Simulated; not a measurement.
# What HF and r²SCAN cost for GaSnSiH3O

GaSnSiH3O has 7 atoms, and is taken here as neutral and with spin multiplicity 1. A run at the r²SCAN-D4/def2-SVP level (105 basis functions) took 2.5 s, on 2 threads of an Intel Xeon Platinum 8259CL (Cascade Lake). Every run below took under ten seconds.

Neighbour distances: Sn–Si 2.88 Å, Si–O 1.52 Å. No bond of normal length joins its 5 pieces, which come within 2.27 Å. Single points, computed with an electronic-structure code. Each run used 2 threads of an Intel Xeon Platinum 8259CL (Cascade Lake).
- r²SCAN-D4 (def2-SVP, 105 functions; no search from other starts; core potential): 2.5 s; energy −2505.16588 hartree, HOMO–LUMO gap 1.54 eV
- HF (STO-3G, 62 functions): 5.7 s; energy −8224.91979 hartree

No ratio is drawn from the two times, since the runs differ in settings.

The r²SCAN-D4/def2-SVP run was launched with `dft run input.yaml --threads 2 --pin off --max-ram 4350MiB --events-out events.jsonl --progress --plain --runs-dir runs`.

Each time is the wall time of a single run on a host shared with other jobs, which makes it rough. The program was a development build of December 2026, and later builds may differ in speed. Unless noted, its times include a search for a lower state from other starts. The results hold for the settings shown, and need not be converged.
